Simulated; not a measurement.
# The cost of calculations on GaSiH2Cl3

GaSiH2Cl3 (SMILES [Cl][Ga-]1([Cl])[SiH2][Cl+]1) has 7 atoms, and is taken here as neutral and with spin multiplicity 1. A run at the r²SCAN-D4/def2-SVP level (114 basis functions) took 3.3 s, on 2 threads of an Arm Neoverse V2. Every run below took under ten seconds.

Neighbour distances: Ga–Cl 2.10 to 2.57 Å, Ga–Si 2.38 Å, Si–Cl 2.19 Å, Si–H 1.47 Å. Single points, computed with an electronic-structure code. Hardware for each run: 2 threads of an Arm Neoverse V2.
- r²SCAN-D4 (def2-SVP, 114 functions; no search from other starts): 3.3 s; energy −3595.41654 hartree, HOMO–LUMO gap 4.65 eV
- HF (STO-3G, 56 functions): 0.42 s; energy −3551.59242 hartree

No ratio is drawn from the two times, since the runs differ in settings.

The r²SCAN-D4/def2-SVP run was launched with `dft run input.yaml --threads 2 --pin off --max-ram 4350MiB --events-out events.jsonl --progress --plain --runs-dir runs`.

Each time is the wall time of a single run on a shared host, where other jobs can slow it. The times of the program are those of a development build of December 2026. Unless noted, its times include a search for a lower state from other starts. Results belong to these settings; their convergence is not shown here.
